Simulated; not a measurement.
# SeI2: results and run times by method

The system is a crystal of composition SeI2. A relaxation of cell and atoms at the r²SCAN level (3 atoms, 12×12×8 k mesh) needed 4.9 min, on 1 thread of a virtual AMD Turin (Zen 5). Every run below took under ten minutes.

Starting cell: 3 atoms, space group P6/mmm, edges of 5.186, 5.186 and 5.600 Å, angles of 90°, 90° and 120°, 43.47 Å³ per atom. Relaxations of cell and atoms, computed with an electronic-structure code. Settings: a 12×12×8 k mesh; no spin polarisation.
- PBE (plane waves to 420 eV with PAW): 4.0 min on 1 thread of an Intel Xeon Platinum 8259CL (Cascade Lake); relaxed volume 32.07 Å³/atom, no gap
- r²SCAN (plane waves to 500 eV with PAW): 4.9 min on 1 thread of a virtual AMD Turin (Zen 5); relaxed volume 32.12 Å³/atom, no gap

No ratio is drawn from the two times, since the runs differ in hardware and settings.

The r²SCAN run was launched with `dft run input.yaml --threads 1 --pin off --max-ram 3072MiB --backend cpu --events-out ev --progress --plain --runs-dir out`.

Times are wall-clock times, each measured once on a host shared with other jobs, which makes it rough. The times of the program are those of a development build of December 2026. The results hold for the settings shown, and need not be converged.
